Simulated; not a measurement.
# The cost of calculations on MgHSF

MgHSF has 4 atoms, and is taken here with a charge of −1 and with spin multiplicity 2. A run at the PBE0/def2-TZVPD level (130 basis functions) finished in 2.3 s, on 2 threads of an AMD EPYC 7R43 (Zen 3). Every run below took under ten seconds.

Neighbour distances: Mg–S 2.30 Å, Mg–F 1.76 Å, S–H 1.35 Å. Single point, run with an electronic-structure code. Settings: def2-TZVPD (130 functions); unrestricted; no search from other starts. PBE0 took 2.3 s on 2 threads of an AMD EPYC 7R43 (Zen 3). Result: energy −698.55608 hartree.

Another geometry was used too. Neighbour distances: Mg–S 2.28 Å, Mg–F 1.75 Å, S–H 1.35 Å. Single point, computed with an electronic-structure code. Settings: cc-pVDZ (55 functions); unrestricted. B3LYP-D3(BJ) took 1.3 s on 4 threads of an Arm Neoverse V2. Result: energy −698.86746 hartree.

The PBE0/def2-TZVPD run was launched with `dft run input.yaml --threads 2 --pin off --max-ram 5220MiB --events-out events.jsonl --progress --plain --runs-dir runs`.

Times are wall-clock times, each measured once on a shared host, where other jobs can slow it. The program was a development build of December 2026, and later builds may differ in speed. Unless noted, its times include a search for a lower state from other starts. The results hold for the settings shown, and need not be converged.
